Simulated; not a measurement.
# What PBE and RPA@PBE cost for PtSi6

PtSi6 has 7 atoms, and is taken here with a charge of −1 and with spin multiplicity 2. A run at the RPA@PBE/def2-TZVPD level (301 basis functions) finished in 16 s, on 4 threads of an Intel Xeon Platinum 8488C (Sapphire Rapids), building on an earlier run. Every run below took under a minute.

Neighbour distances: Pt–Si 2.33 to 2.51 Å, Si–Si 2.43 to 2.60 Å. Single points, computed with an electronic-structure code. Settings: def2-TZVPD (301 functions); unrestricted; no search from other starts; core potential; started from an earlier run. Each one ran with 4 threads of an Intel Xeon Platinum 8488C (Sapphire Rapids).

| Method | Energy (hartree) | Correlation energy (hartree) | Wall time | Notes |
| --- | --- | --- | --- | --- |
| PBE-D4 | −1855.71574 | – | 8.5 s | also forces |
| r²SCAN-D4 | −1856.39823 | – | 21 s |  |
| PBE0-D4 | −1855.77780 | – | 17 s |  |
| B2PLYP | −1855.57291 | – | 28 s | 30 frozen orbitals |
| MP2 | −1853.27999 | −1.25547 | 23 s | 30 frozen orbitals |
| RPA@PBE | −1853.69575 | −1.77348 | 16 s | 30 frozen orbitals |

No ratio to PBE-D4 is drawn for the higher levels, since the runs differ in settings. ⟨S²⟩ of the unrestricted determinant reaches 0.98, against 0.75 for a pure spin state.

The RPA@PBE run was launched with `dft run in.yaml --threads 4 --pin off --events-out ev --progress --plain --max-ram 4787MiB`.

Times are wall-clock times, each measured once on a host shared with other jobs, which makes it rough. The times of the program are those of a development build of December 2026. The results hold for the settings shown, and need not be converged.
